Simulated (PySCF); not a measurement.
# TmF2: results and run times by method

TmF2 has 3 atoms, and is taken here as neutral and with spin multiplicity 1. A run at the TPSSh level (59 basis functions) finished in 1.6 s in PySCF, on 2 threads of an Arm Neoverse V2, building on an earlier run. Every run below took under ten seconds.

Neighbour distances: Tm–F 2.08 Å. Single points with forces, run with PySCF 2.14.0. Settings: Tm lcecp-0-SVP with ECP59, F def2-SVP (59 functions); density fitting; 13 f electrons in the core, outside the multiplicity; started from an earlier run. Each one ran with 2 threads of an Arm Neoverse V2.

| Method | Energy (hartree) | HOMO–LUMO gap (eV) | Dipole (D) | Wall time |
| --- | --- | --- | --- | --- |
| TPSSh | −232.11704 | 4.93 | 5.63 | 1.6 s |
| ωB97X | −232.10615 | 10.43 | 5.87 | 1.6 s |

No cost ratio is given, because of a start from an earlier run.

The TPSSh run was launched with `OMP_NUM_THREADS=2 python run.py`.

Times are wall-clock times, each measured once on a host shared with other jobs, which makes it rough. Results belong to these settings; their convergence is not shown here.
